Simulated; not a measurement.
# What PBE0 and CCSD(T) cost for C3HCaF

C3HCaF (SMILES [CH]C#[C][Ca][F]) has 6 atoms, and is taken here as neutral and with spin multiplicity 3, which need not be its ground state. A run at the CCSD(T)/def2-SVP level (85 basis functions) finished in 17 s, on 1 thread of an Intel Xeon 6975P-C (Granite Rapids). Every run below took under a minute.

Neighbour distances: Ca–F 1.97 Å, Ca–C 2.34 Å, C–C 1.28 to 1.31 Å, C–H 1.07 Å. Single points, computed with an electronic-structure code. Settings: unrestricted. Each run used 1 thread of an Intel Xeon 6975P-C (Granite Rapids).
- PBE0 (def2-TZVPD, 196 functions; also forces): 9.0 s; energy −891.94962 hartree, dipole 3.44 D
- MP2 (def2-TZVPP, 174 functions; 9 frozen orbitals): 4.2 s; energy −891.27029 hartree, correlation energy −0.83283 hartree
- CCSD(T) (def2-SVP, 85 functions; 9 frozen orbitals): 17 s; energy −890.78199 hartree, correlation energy −0.68055 hartree

No ratio to PBE0/def2-TZVPD is drawn for MP2/def2-TZVPP or CCSD(T)/def2-SVP, since the runs differ in settings. ⟨S²⟩ of the unrestricted determinant reaches 2.35, against 2.00 for a pure spin state.

The CCSD(T)/def2-SVP run was launched with `dft run input.yaml --threads 1 --pin off --max-ram 2610MiB --events-out events.jsonl --progress --plain --runs-dir runs`.

Times are wall-clock times, each measured once on a host shared with other jobs, which makes it rough. The times of the program are those of a development build of December 2026. Unless noted, its times include a search for a lower state from other starts. The results hold for the settings shown, and need not be converged.
